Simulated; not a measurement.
# Timings for C19H14N2S4: PBE, RPA@PBE and more

C19H14N2S4 (SMILES CN(C)c1ccc(-c2ccc(-c3ccc(-c4ccc(C#N)s4)s3)s2)s1) has 39 atoms, and is taken here as neutral and with spin multiplicity 1. A run at the RPA@PBE/def2-SVP level (436 basis functions) needed 16 s, on one NVIDIA H100 GPU and 2 threads of an AMD EPYC 7R13 (Zen 3), building on an earlier run. Every run below took under a minute.

Neighbour distances: C–S 1.75 to 1.77 Å, C–N 1.18 to 1.45 Å, C–C 1.39 to 1.44 Å, C–H 1.10 to 1.12 Å. Single points, run with an electronic-structure code. Settings: no search from other starts. Each run used one NVIDIA H100 GPU and 2 threads of an AMD EPYC 7R13 (Zen 3).

| Method | Basis | Energy (hartree) | Correlation energy (hartree) | HOMO–LUMO gap (eV) | Dipole (D) | Wall time | Notes |
| --- | --- | --- | --- | --- | --- | --- | --- |
| LDA | def2-TZVP (883 functions) | −2422.04926 | – | 1.40 | – | 13 s | density fitting; started from an earlier run |
| PBE-D4 | def2-TZVP (883 functions) | −2433.38557 | – | 1.42 | 12.80 | 15 s | density fitting; started from an earlier run; also forces |
| r²SCAN-D4 | def2-TZVP (883 functions) | −2434.48488 | – | 1.54 | – | 18 s | density fitting; started from an earlier run |
| HF | 6-31G (269 functions) | −2425.99449 | – | 7.02 | – | 15 s |  |
| B3LYP-D4 | 6-31G (269 functions) | −2434.39157 | – | 2.43 | – | 15 s |  |
| BHLYP-D4 | def2-TZVP (883 functions) | −2434.54570 | – | 3.99 | – | 15 s | density fitting; started from an earlier run |
| PBE0-D4 | def2-TZVP (883 functions) | −2433.54033 | – | 2.65 | – | 19 s | density fitting; started from an earlier run |
| MP2 | def2-SVP (436 functions) | −2428.79433 | −3.35832 | – | – | 15 s | 41 frozen orbitals; started from an earlier run |
| RPA@PBE | def2-SVP (436 functions) | −2430.40164 | −5.16384 | – | – | 16 s | 41 frozen orbitals; started from an earlier run |

No ratio to PBE-D4/def2-TZVP is drawn for the higher levels, since the runs differ in settings.

The RPA@PBE/def2-SVP run was launched with `dft run in.yaml --threads 2 --pin off --events-out ev --progress --plain --max-ram 32768MiB --backend cuda --devices 0, --max-vram 18GiB`.

Times are wall-clock times, each measured once on a host shared with other jobs, which makes it rough. Other jobs may have used the GPU too. The times of the program are those of a development build of December 2026. Results belong to these settings; their convergence is not shown here.
